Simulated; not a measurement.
# How long does HSE06 take for CaS?

The system is a periodic cell of composition CaS. A run at the HSE06 level (64 atoms, 1×1×1 shifted k mesh) finished in 7.2 min, on 7 threads of an Arm Neoverse V2. Every run below took under ten minutes.

Cell: 64 atoms, space group P1, edges of 11.030, 11.030 and 11.266 Å, angles of 90°, 21.42 Å³ per atom. Single points with forces, populations and analysis of states, computed with an electronic-structure code. Settings: a 1×1×1 shifted k mesh; no spin polarisation; symmetry off. Each run used 7 threads of an Arm Neoverse V2.

| Method | Basis | Gap (eV) | Largest force (eV/Å) | Wall time | Notes |
| --- | --- | --- | --- | --- | --- |
| PBEsol | PAW, 420 eV | 2.43 | 6.188 | 40 s | also stress |
| r²SCAN | PAW, 500 eV | 2.91 | 6.732 | 69 s |  |
| HSE06 | PAW, 420 eV | 3.55 | 6.686 | 7.2 min |  |

No ratio to PBEsol is drawn for r²SCAN or HSE06, since the runs differ in settings. The gap is 1.12 eV wider with HSE06 than with PBEsol. The forces show that the atoms are well away from equilibrium.

The HSE06 run was launched with `dft run in.yaml --threads 7 --pin off --max-ram 13300MiB --runs-dir r --events-out ev --progress --plain`.

Times are wall-clock times, each measured once on a host shared with other jobs, which makes it rough. The program was a development build of December 2026, and later builds may differ in speed. Gaps are read on the k mesh, which can miss the band edges. Results belong to these settings; their convergence is not shown here.
